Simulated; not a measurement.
The cost of calculations on C4H4F4O

C4H4F4O (SMILES FC1OCC1C(F)(F)F) has 13 atoms, and is taken here as neutral and with spin multiplicity 1. A run at the CCSD(T)/def2-SVP level (146 basis functions) needed 2.9 min, on 2 threads of an Intel Xeon at 2.5 GHz (Skylake/Cascade Lake). Every run below took under five minutes.

Neighbour distances: C–F 1.34 to 1.37 Å, C–O 1.40 to 1.45 Å, C–C 1.51 to 1.54 Å, C–H 1.10 Å. Single points, run with an electronic-structure code. Each run used 2 threads of an Intel Xeon at 2.5 GHz (Skylake/Cascade Lake).

Method   Basis                       Energy (hartree)  Correlation energy (hartree)  Wall time  Notes
MP2      def2-TZVPP (335 functions)  −628.52998        −1.86729                      51 s       9 frozen orbitals
CCSD(T)  def2-SVP (146 functions)    −627.42242        −1.52215                      2.9 min    9 frozen orbitals

No ratio is drawn from the two times, since the runs differ in settings.

Another geometry was used too. Neighbour distances: C–F 1.33 to 1.36 Å, C–O 1.39 to 1.43 Å, C–C 1.52 to 1.54 Å, C–H 1.09 to 1.10 Å. Single point, computed with an electronic-structure code. Settings: def2-SVP (146 functions); no search from other starts. r²SCAN-D4 took 5.4 s on 2 threads of an Intel Xeon at 2.5 GHz (Skylake/Cascade Lake). Result: energy −628.63767 hartree, HOMO–LUMO gap 8.28 eV.

The CCSD(T)/def2-SVP run was launched with:
    dft run input.yaml --threads 2 --pin off --max-ram 5220MiB --events-out events.jsonl --progress --plain --runs-dir runs

Times are wall-clock times, each measured once on a shared host, where other jobs can slow it. The times of the program are those of a development build of December 2026. Unless noted, its times include a search for a lower state from other starts. The results hold for the settings shown, and need not be converged.
